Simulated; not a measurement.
# What HF and r²SCAN cost for AlSi2H6

AlSi2H6 has 9 atoms, and is taken here as neutral and with spin multiplicity 2. A run at the r²SCAN-D4/def2-SVP level (84 basis functions) took 2.9 s, on 2 threads of an Intel Xeon Platinum 8259CL (Cascade Lake).

Neighbour distances: Si–Si 2.33 Å, Al–Si 2.47 Å, Si–H 1.47 Å, Al–H 1.57 to 1.62 Å. Single points, run with an electronic-structure code. Settings: unrestricted. Each run used 2 threads of an Intel Xeon Platinum 8259CL (Cascade Lake).

| Method | Basis | Energy (hartree) | Wall time | Notes |
| --- | --- | --- | --- | --- |
| r²SCAN-D4 | def2-SVP (84 functions) | −824.55746 | 2.9 s | no search from other starts |
| HF | STO-3G (33 functions) | −813.58542 | 0.64 s |  |

No ratio is drawn from the two times, since the runs differ in settings.

The r²SCAN-D4/def2-SVP run was launched with `dft run input.yaml --threads 2 --pin off --max-ram 4350MiB --events-out events.jsonl --progress --plain --runs-dir runs`.

Times are wall-clock times, each measured once on a shared host, where other jobs can slow it. The program was a development build of December 2026, and later builds may differ in speed. Unless noted, its times include a search for a lower state from other starts. The results hold for the settings shown, and need not be converged.
